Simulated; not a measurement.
# What r²SCAN and CCSD(T) cost for C6H5BS

C6H5BS (SMILES Bc1cc(C#C)cs1) has 13 atoms, and is taken here as neutral and with spin multiplicity 1. A run at the CCSD(T)/def2-SVP level (141 basis functions) needed 15 s, on 2 threads of an Intel Xeon 6975P-C (Granite Rapids). Every run below took under a minute.

Neighbour distances include: C–S 1.69 to 1.74 Å, C–C 1.21 to 1.42 Å, B–C 1.52 Å, C–H 1.07 to 1.09 Å. Single points, computed with an electronic-structure code. Hardware for each run: 2 threads of an Intel Xeon 6975P-C (Granite Rapids).

| Method | Basis | Energy (hartree) | Correlation energy (hartree) | Wall time | Notes |
| --- | --- | --- | --- | --- | --- |
| MP2 | def2-TZVPP (329 functions) | −653.54926 | −1.19879 | 9.9 s | 12 frozen orbitals |
| CCSD(T) | def2-SVP (141 functions) | −653.00319 | −1.07448 | 15 s | 12 frozen orbitals |

No ratio is drawn from the two times, since the runs differ in settings.

Another geometry was used too. Neighbour distances include: C–S 1.70 to 1.75 Å, C–C 1.20 to 1.41 Å, B–C 1.52 Å, C–H 1.05 to 1.08 Å. Single point, run with an electronic-structure code. Settings: def2-SVP (141 functions); no search from other starts. r²SCAN-D4 took 1.4 s on 2 threads of an Intel Xeon 6975P-C (Granite Rapids). Result: energy −654.10318 hartree, HOMO–LUMO gap 3.39 eV.

The CCSD(T)/def2-SVP run was launched with `dft run input.yaml --threads 2 --pin off --max-ram 5220MiB --events-out events.jsonl --progress --plain --runs-dir runs`.

Each time is the wall time of a single run on a shared host, where other jobs can slow it. The times of the program are those of a development build of December 2026. Unless noted, its times include a search for a lower state from other starts. Results belong to these settings; their convergence is not shown here.
